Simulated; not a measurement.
# SiNH3F2 at 2 levels of theory: results, times and hardware

SiNH3F2 (SMILES N[SiH](F)F) has 7 atoms, and is taken here as neutral and with spin multiplicity 3, which need not be its ground state. A run at the revPBE0-D4/cc-pVTZ-DK level (166 basis functions) took 7.0 s, on 2 threads of an AMD EPYC 7R13 (Zen 3). Every run below took under a minute.

Neighbour distances: Si–F 1.59 Å, Si–N 1.68 Å, Si–H 1.47 Å, N–H 1.01 Å. Single point with forces, run with an electronic-structure code. Settings: cc-pVTZ (166 functions); unrestricted. BLYP-D3(BJ) took 19 s on 2 threads of an AMD EPYC 7R13 (Zen 3). Result: energy −545.73713 hartree, dipole 1.20 D.

Another geometry was used too. Neighbour distances: Si–F 1.53 to 1.59 Å, Si–N 1.69 Å, Si–H 1.45 Å, N–H 1.00 Å. The geometry need not be a minimum. Single point with forces, run with an electronic-structure code. Settings: cc-pVTZ-DK (166 functions); unrestricted. revPBE0-D4 took 7.0 s on 2 threads of an AMD EPYC 7R13 (Zen 3). Result: energy −546.39388 hartree, dipole 1.24 D.

The revPBE0-D4/cc-pVTZ-DK run was launched with `dft run in.yaml --threads 2 --pin off --events-out ev --progress --plain --max-ram 22528MiB --backend cpu`.

Each time is the wall time of a single run on a shared host, where other jobs can slow it. The times of the program are those of a development build of December 2026. Unless noted, its times include a search for a lower state from other starts. Results belong to these settings; their convergence is not shown here.
